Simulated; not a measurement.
# The cost of calculations on C27H14N2S8

C27H14N2S8 has 51 atoms, and is taken here with a charge of +1 and with spin multiplicity 2. A run at the PBE0-D4/def2-SVP level (620 basis functions) took 16 s, on one NVIDIA H100 GPU and 2 threads of an AMD EPYC 7R13 (Zen 3).

Neighbour distances: C–S 1.73 to 1.77 Å, C–N 1.17 to 1.45 Å, C–C 1.39 to 1.44 Å, C–H 1.09 to 1.11 Å. Single points, run with an electronic-structure code. Settings: def2-SVP (620 functions); unrestricted; no search from other starts; density fitting. Each one ran with one NVIDIA H100 GPU and 2 threads of an AMD EPYC 7R13 (Zen 3).
- PBE-D4 (started from an earlier run): 11 s; energy −4327.65127 hartree
- PBE0-D4: 16 s; energy −4327.93552 hartree

No cost ratio is given, since the runs differ in settings.

The PBE0-D4 run was launched with `dft run in.yaml --threads 2 --pin off --events-out ev --progress --plain --max-ram 32768MiB --backend cuda --devices 0, --max-vram 18GiB`.

Times are wall-clock times, each measured once on a shared host, where other jobs can slow it. Other jobs may have used the GPU too. The times of the program are those of a development build of December 2026. Results belong to these settings; their convergence is not shown here.
